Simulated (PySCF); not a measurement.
# BSi2H9O: results and run times by method

BSi2H9O (SMILES [BH3-][O+]([SiH3])[SiH3]) has 13 atoms, and is taken here as neutral and with spin multiplicity 1. A run at the CCSD(T)/6-31G* level (82 basis functions) finished in 38 s in PySCF, on 1 thread of an Intel Xeon at 2.5 GHz (Skylake/Cascade Lake). Every run below took under ten minutes.

Neighbour distances: Si–O 1.69 Å, B–O 1.67 Å, Si–H 1.47 to 1.48 Å, B–H 1.20 to 1.21 Å. Single points, computed with PySCF 2.14.0. Each run used 1 thread of an Intel Xeon at 2.5 GHz (Skylake/Cascade Lake).

| Method | Basis | Energy (hartree) | Correlation energy (hartree) | HOMO–LUMO gap (eV) | Dipole (D) | Wall time | Notes |
| --- | --- | --- | --- | --- | --- | --- | --- |
| HF | def2-TZVP (190 functions) | −682.76276 | – | 14.18 | 3.43 | 3.6 min | also forces |
| B3LYP | 6-31G* (86 functions) | −684.50953 | – | 7.00 | 3.60 | 90 s | Cartesian functions; also forces |
| PBE0 | def2-SVP (109 functions) | −683.85787 | – | 7.58 | 3.51 | 95 s | also forces |
| MP2 | def2-TZVP (190 functions) | −683.36374 | −0.60098 | – | – | 8.2 min | 12 frozen orbitals; also forces |
| CCSD(T) | 6-31G* (82 functions) | −683.13463 | −0.49028 | – | – | 38 s | 12 frozen orbitals |

With matching settings and hardware, MP2/def2-TZVP took about 2.3 times as long as HF/def2-TZVP. No ratio to HF/def2-TZVP is drawn for B3LYP/6-31G*, PBE0/def2-SVP or CCSD(T)/6-31G*, since the runs differ in settings.

The CCSD(T)/6-31G* run was launched with `OMP_NUM_THREADS=1 python calc.py`.

Times are wall-clock times, each measured once on a host shared with other jobs, which makes it rough. Results belong to these settings; their convergence is not shown here.
